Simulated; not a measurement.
How long does CCSD(T) take for BGeNH8O?

BGeNH8O (SMILES [NH3+][BH-](O)[GeH3]) has 12 atoms, and is taken here as neutral and with spin multiplicity 1. A run at the CCSD(T)/def2-SVP level (114 basis functions) finished in 17 s, on 2 threads of an Arm Neoverse V1.

Neighbour distances include: B–Ge 2.11 Å, B–O 1.42 Å, B–N 1.69 Å, Ge–H 1.55 to 1.56 Å. Single points, run with an electronic-structure code. Each run used 2 threads of an Arm Neoverse V1.

Method   Basis                       Energy (hartree)  Correlation energy (hartree)  Wall time  Notes
MP2      def2-TZVPP (253 functions)  −2234.98492       −0.86171                      6.9 s      12 frozen orbitals
CCSD(T)  def2-SVP (114 functions)    −2234.44385       −0.77241                      17 s       12 frozen orbitals

No ratio is drawn from the two times, since the runs differ in settings.

Another geometry was used too. Neighbour distances include: B–Ge 2.07 Å, B–O 1.40 Å, B–N 1.77 Å, Ge–H 1.50 to 1.52 Å. Single point, run with an electronic-structure code. Settings: def2-SVP (114 functions); no search from other starts. r²SCAN-D4 took 2.3 s on 2 threads of an Arm Neoverse V1. Result: energy −2236.20224 hartree.

The CCSD(T)/def2-SVP run was launched with:
    dft run input.yaml --threads 2 --pin off --max-ram 4350MiB --events-out events.jsonl --progress --plain --runs-dir runs

Times are wall-clock times, each measured once on a shared host, where other jobs can slow it. The program was a development build of December 2026, and later builds may differ in speed. Unless noted, its times include a search for a lower state from other starts. Results belong to these settings; their convergence is not shown here.
